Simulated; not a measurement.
# C2H10ClPSi2 at 3 levels of theory: results, times and hardware

C2H10ClPSi2 (SMILES CC[SiH](P)[SiH2]Cl) has 16 atoms, and is taken here as neutral and with spin multiplicity 1. A run at the CCSD(T)/def2-SVP level (150 basis functions) took 23 s, on 4 threads of an Arm Neoverse V1. Every run below took under a minute.

Neighbour distances include: Si–Cl 2.10 Å, Si–P 2.29 Å, Si–Si 2.36 Å, Si–C 1.90 Å. Single points, computed with an electronic-structure code. Hardware for each run: 4 threads of an Arm Neoverse V1.

| Method | Basis | Energy (hartree) | Correlation energy (hartree) | Wall time | Notes |
| --- | --- | --- | --- | --- | --- |
| MP2 | def2-TZVPP (370 functions) | −1460.74687 | −0.94774 | 11 s | 22 frozen orbitals |
| CCSD(T) | def2-SVP (150 functions) | −1460.09064 | −0.85972 | 23 s | 22 frozen orbitals |

No cost ratio is given, since the runs differ in settings.

Another geometry was used too. Neighbour distances include: Si–Cl 2.03 Å, Si–P 2.25 Å, Si–Si 2.34 Å, Si–C 1.92 Å. Single point, computed with an electronic-structure code. Settings: def2-SVP (150 functions); no search from other starts. r²SCAN-D4 took 2.3 s on 4 threads of an Arm Neoverse V1. Result: energy −1462.17456 hartree.

The CCSD(T)/def2-SVP run was launched with `dft run input.yaml --threads 4 --pin off --max-ram 7830MiB --events-out events.jsonl --progress --plain --runs-dir runs`.

Times are wall-clock times, each measured once on a host shared with other jobs, which makes it rough. The program was a development build of December 2026, and later builds may differ in speed. Unless noted, its times include a search for a lower state from other starts. The results hold for the settings shown, and need not be converged.
